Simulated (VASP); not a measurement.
# How long does r²SCAN take for CoS2?

The system is a crystal of composition CoS2. A run at the r²SCAN level (3 atoms, 6×6×5 k mesh) needed 6.7 min in VASP, with 1 MPI rank on an Intel Xeon 6975P-C (Granite Rapids). Every run below took under ten minutes.

Cell: 3 atoms, space group C2/m, edges of 3.515, 3.515 and 4.226 Å, angles of 90°, 90° and 63°, 15.51 Å³ per atom. Single points with forces, stress and populations, run with VASP 6.6.1. Settings: a 6×6×5 k mesh; spin-polarised.

| Method | Basis | Gap (eV) | Pressure (GPa) | Largest force (eV/Å) | Net moment (μB) | Wall time | Hardware | Notes |
| --- | --- | --- | --- | --- | --- | --- | --- | --- |
| PBE+U | PAW (Co, S), 600 eV | none | −7.1 | 1.492 | 0.56 | 3.3 min | 1 MPI rank, AMD EPYC 9R14 (Zen 4) | U = 3 eV on Co |
| r²SCAN | PAW (Co, S), 520 eV | none | −11.7 | 2.056 | 0.00 | 6.7 min | 1 MPI rank, Intel Xeon 6975P-C (Granite Rapids) |  |

No ratio is drawn from the two times, since the runs differ in hardware and settings. The forces show that the atoms are well away from equilibrium.

The r²SCAN run was launched with `mpirun -np 1 vasp_std > vasp.out`.

Each time is the wall time of a single run on a shared host, where other jobs can slow it. The results hold for the settings shown, and need not be converged.
